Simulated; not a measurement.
# C2H5B3N4O: results and run times by method

C2H5B3N4O (SMILES N#CB1NBNBN1C=O) has 15 atoms, and is taken here as neutral and with spin multiplicity 1. A run at the CCSD(T)/def2-SVP level (165 basis functions) finished in 3.7 min, on 2 threads of an Intel Xeon at 2.5 GHz (Skylake/Cascade Lake). Every run below took under five minutes.

Neighbour distances include: C–O 1.20 Å, C–N 1.16 to 1.41 Å, B–N 1.41 to 1.46 Å, B–C 1.56 Å. Single points, run with an electronic-structure code. Each one ran with 2 threads of an Intel Xeon at 2.5 GHz (Skylake/Cascade Lake).

| Method | Basis | Energy (hartree) | Correlation energy (hartree) | Wall time | Notes |
| --- | --- | --- | --- | --- | --- |
| MP2 | def2-TZVPP (380 functions) | −447.40356 | −1.59653 | 66 s | 10 frozen orbitals |
| CCSD(T) | def2-SVP (165 functions) | −446.69760 | −1.39821 | 3.7 min | 10 frozen orbitals |

No cost ratio is given, since the runs differ in settings.

Another geometry was used too. Neighbour distances include: C–O 1.20 Å, C–N 1.15 to 1.38 Å, B–N 1.41 to 1.45 Å, B–C 1.53 Å. Single point, computed with an electronic-structure code. Settings: def2-SVP (165 functions); no search from other starts. r²SCAN-D4 took 7.5 s on 2 threads of an Intel Xeon at 2.5 GHz (Skylake/Cascade Lake). Result: energy −447.66808 hartree, HOMO–LUMO gap 4.18 eV.

The CCSD(T)/def2-SVP run was launched with `dft run input.yaml --threads 2 --pin off --max-ram 5220MiB --events-out events.jsonl --progress --plain --runs-dir runs`.

Times are wall-clock times, each measured once on a host shared with other jobs, which makes it rough. The times of the program are those of a development build of December 2026. Unless noted, its times include a search for a lower state from other starts. Results belong to these settings; their convergence is not shown here.
